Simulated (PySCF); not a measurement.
# What B3LYP and PBE0 cost for C2H8GeN2OSi

C2H8GeN2OSi (SMILES C[NH][GeH]([C]#N)[O][SiH3]) has 15 atoms, and is taken here as neutral and with spin multiplicity 1. An NMR calculation at the PBE0/pcSseg-1 level (190 basis functions) needed 25 s in PySCF, on 1 thread of an Arm Neoverse V2.

Neighbour distances include: Ge–O 1.74 Å, Ge–N 1.80 Å, Ge–C 1.93 Å, Si–O 1.63 Å. NMR calculations, run with PySCF 2.14.0 (with in-house routines). Settings: density fitting. Hardware for each run: 1 thread of an Arm Neoverse V2.

| Method | Basis | Mean C shielding (ppm) | Mean H shielding (ppm) | HOMO–LUMO gap (eV) | Wall time | Notes |
| --- | --- | --- | --- | --- | --- | --- |
| B3LYP | cc-pVDZ (155 functions) | 124.3 | 27.99 | 6.51 | 21 s | also field gradients |
| PBE0 | pcSseg-1 (190 functions) | 109.6 | 27.79 | 6.92 | 25 s | also field gradients |
| WP04 | aug-cc-pVDZ (250 functions) | 115.2 | 28.50 | 6.03 | 74 s | also fields on a grid |

No ratio to B3LYP/cc-pVDZ is drawn for PBE0/pcSseg-1 or WP04/aug-cc-pVDZ, since the runs differ in settings.

Times are wall-clock times, each measured once on a host shared with other jobs, which makes it rough. Results belong to these settings; their convergence is not shown here.
